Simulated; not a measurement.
# C4H9BeCl: results and run times by method

C4H9BeCl has 15 atoms, and is taken here as neutral and with spin multiplicity 1. A run at the r²SCAN-D4/def2-SVP level (128 basis functions) took 3.3 s, on 2 threads of an Arm Neoverse V1. Every run below took under ten seconds.

Neighbour distances include: C–Cl 1.77 Å, Be–Cl 2.02 Å, C–C 1.52 to 1.53 Å, Be–C 1.77 Å. Single points, run with an electronic-structure code. Each run used 2 threads of an Arm Neoverse V1.

| Method | Basis | Energy (hartree) | Wall time | Notes |
| --- | --- | --- | --- | --- |
| r²SCAN-D4 | def2-SVP (128 functions) | −632.36075 | 3.3 s | no search from other starts |
| HF | STO-3G (43 functions) | −623.90080 | 0.24 s |  |

No ratio is drawn from the two times, since the runs differ in settings.

The r²SCAN-D4/def2-SVP run was launched with `dft run input.yaml --threads 2 --pin off --max-ram 4350MiB --events-out events.jsonl --progress --plain --runs-dir runs`.

Each time is the wall time of a single run on a shared host, where other jobs can slow it. The program was a development build of December 2026, and later builds may differ in speed. Unless noted, its times include a search for a lower state from other starts. The results hold for the settings shown, and need not be converged.
